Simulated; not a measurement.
# What HF and r²SCAN cost for C3HCa

C3HCa (SMILES [C]1[C]2[C][CaH]12) has 5 atoms, and is taken here as neutral and with spin multiplicity 2. A run at the r²SCAN-D4/def2-SVP level (71 basis functions) took 17 s, on 1 thread of an Intel Xeon at 2.5 GHz (Skylake/Cascade Lake). Every run below took under a minute.

Neighbour distances: Ca–C 2.33 to 2.37 Å, C–C 1.29 Å, Ca–H 1.69 Å. Single points, run with an electronic-structure code. Settings: unrestricted. Hardware for each run: 1 thread of an Intel Xeon at 2.5 GHz (Skylake/Cascade Lake).

| Method | Basis | Energy (hartree) | Wall time | Notes |
| --- | --- | --- | --- | --- |
| r²SCAN-D4 | def2-SVP (71 functions) | −791.96476 | 17 s | no search from other starts |
| HF | STO-3G (29 functions) | −782.41227 | 6.7 s |  |

No ratio is drawn from the two times, since the runs differ in settings. ⟨S²⟩ of the unrestricted determinant reaches 0.99, against 0.75 for a pure spin state. A busy host probably lengthened the runs of r²SCAN-D4/def2-SVP and HF/STO-3G.

The r²SCAN-D4/def2-SVP run was launched with `dft run input.yaml --threads 1 --pin off --max-ram 2610MiB --events-out events.jsonl --progress --plain --runs-dir runs`.

Each time is the wall time of a single run on a shared host, where other jobs can slow it. The program was a development build of December 2026, and later builds may differ in speed. Unless noted, its times include a search for a lower state from other starts. Results belong to these settings; their convergence is not shown here.
